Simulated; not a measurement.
# The cost of calculations on C4H6F2

C4H6F2 (SMILES C=CF.C=CF) has 12 atoms, and is taken here as neutral and with spin multiplicity 1. A run at the MP2/def2-SVPD level (174 basis functions) finished in 17 s, on 1 thread of an Intel Xeon at 2.5 GHz (Skylake/Cascade Lake). Every run below took under a minute.

Neighbour distances: C–F 1.34 Å, C–C 1.31 Å, C–H 1.07 to 1.08 Å. No bond of normal length joins C2H3F and C2H3F, which come within 2.52 Å. Single points, run with an electronic-structure code. Hardware for each run: 1 thread of an Intel Xeon at 2.5 GHz (Skylake/Cascade Lake).

| Method | Basis | Energy (hartree) | Correlation energy (hartree) | Wall time | Notes |
| --- | --- | --- | --- | --- | --- |
| HF | aug-pcseg-1 (192 functions) | −353.69338 | – | 8.4 s |  |
| B3LYP-D4 | aug-pcseg-1 (192 functions) | −355.61582 | – | 18 s |  |
| LC-ωPBE | aug-pcseg-1 (192 functions) | −355.38130 | – | 22 s |  |
| ωB97M-V | aug-pcseg-1 (192 functions) | −355.45662 | – | 54 s |  |
| MP2 | def2-SVPD (174 functions) | −354.45972 | −0.94325 | 17 s | 6 frozen orbitals |

With matching settings and hardware, ωB97M-V/aug-pcseg-1 took about 6.4 times as long as HF/aug-pcseg-1. No ratio to HF/aug-pcseg-1 is drawn for LC-ωPBE/aug-pcseg-1 or MP2/def2-SVPD, because of different settings or possibly different loads on the hosts.

The MP2/def2-SVPD run was launched with `dft run molecule.yaml --threads 1 --pin off --max-ram 2610MiB --events-out events.jsonl --progress --plain --runs-dir runs`.

Each time is the wall time of a single run on a shared host, where other jobs can slow it. The times of the program are those of a development build of December 2026. Unless noted, its times include a search for a lower state from other starts. Results belong to these settings; their convergence is not shown here.
